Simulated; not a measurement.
# The cost of calculations on Ba2Se2

Ba2Se2 has 4 atoms, and is taken here as neutral and with spin multiplicity 3, which need not be its ground state. A run at the MP2/def2-TZVP level (176 basis functions) finished in 5.5 s, on 4 threads of an Arm Neoverse V1, building on an earlier run. Every run below took under a minute.

Neighbour distances: Ba–Ba 4.09 Å, Ba–Se 3.00 Å. Single points, run with an electronic-structure code. Settings: def2-TZVP (176 functions); unrestricted; no search from other starts; core potential; started from an earlier run. Each run used 4 threads of an Arm Neoverse V1.
- PBE-D4: 5.5 s; energy −4853.56928 hartree
- r²SCAN-D4: 13 s; energy −4854.24691 hartree
- CAM-B3LYP-D4: 13 s; energy −4854.40663 hartree
- PBE0-D4: 8.5 s; energy −4853.67719 hartree
- r²SCANh-D4: 17 s; energy −4854.21808 hartree
- MP2 (18 frozen orbitals): 5.5 s; energy −4850.93697 hartree, correlation energy −0.85457 hartree

No ratio to PBE-D4 is drawn for the higher levels, because of a start from an earlier run.

The MP2 run was launched with `dft run in.yaml --threads 4 --pin off --events-out ev --progress --plain --max-ram 4787MiB`.

Each time is the wall time of a single run on a shared host, where other jobs can slow it. The times of the program are those of a development build of December 2026. Results belong to these settings; their convergence is not shown here.
